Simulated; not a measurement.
# Al2H2F: results and run times by method

Al2H2F has 5 atoms, and is taken here as neutral and with spin multiplicity 2. A run at the CCSD(T)/def2-TZVPP level (143 basis functions) finished in 12 s, on 2 threads of an Arm Neoverse V2. Every run below took under a minute.

Neighbour distances: Al–Al 2.68 Å, Al–F 1.85 to 1.89 Å, Al–H 1.58 Å. Single points, run with an electronic-structure code. Settings: def2-TZVPP (143 functions); unrestricted. Each one ran with 2 threads of an Arm Neoverse V2.

| Method | Energy (hartree) | Correlation energy (hartree) | Wall time | Notes |
| --- | --- | --- | --- | --- |
| PBE-D4 | −585.61965 | – | 3.8 s |  |
| r²SCAN-D4 | −585.89051 | – | 6.0 s |  |
| B3LYP-D4 | −586.04266 | – | 2.4 s |  |
| PBE0-D4 | −585.66278 | – | 2.9 s |  |
| ωB97M-V | −585.92319 | – | 10 s |  |
| CCSD(T) | −584.96009 | −0.42603 | 12 s | 11 frozen orbitals |

No ratio to PBE-D4 is drawn for the higher levels, because of different settings or searches for a lower state.

The CCSD(T) run was launched with `dft run in.yaml --threads 2 --pin off --events-out ev --progress --plain --max-ram 4352MiB`.

Times are wall-clock times, each measured once on a host shared with other jobs, which makes it rough. The times of the program are those of a development build of December 2026. Unless noted, its times include a search for a lower state from other starts. Results belong to these settings; their convergence is not shown here.
